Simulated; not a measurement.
# What PBE0 and CCSD(T) cost for NaSiH3SO

NaSiH3SO has 7 atoms, and is taken here as neutral and with spin multiplicity 1. A run at the CCSD(T)/def2-TZVP level (155 basis functions) finished in 35 s, on 2 threads of an Arm Neoverse V1. Every run below took under a minute.

Neighbour distances include: Si–S 2.08 Å, Na–S 2.52 Å, Na–Si 3.03 Å, Si–O 1.67 Å. Single points, run with an electronic-structure code. Each one ran with 2 threads of an Arm Neoverse V1.

| Method | Basis | Energy (hartree) | Correlation energy (hartree) | HOMO–LUMO gap (eV) | Dipole (D) | Wall time | Notes |
| --- | --- | --- | --- | --- | --- | --- | --- |
| PBE0 | def2-TZVPD (191 functions) | −926.74410 | – | 4.42 | 8.20 | 6.3 s | also forces |
| CCSD(T) | def2-TZVP (155 functions) | −925.87570 | −0.76399 | – | – | 35 s | 12 frozen orbitals |

No ratio is drawn from the two times, since the runs differ in settings.

The CCSD(T)/def2-TZVP run was launched with `dft run input.yaml --threads 2 --pin off --max-ram 4350MiB --events-out events.jsonl --progress --plain --runs-dir runs`.

Each time is the wall time of a single run on a shared host, where other jobs can slow it. The times of the program are those of a development build of December 2026. Unless noted, its times include a search for a lower state from other starts. Results belong to these settings; their convergence is not shown here.
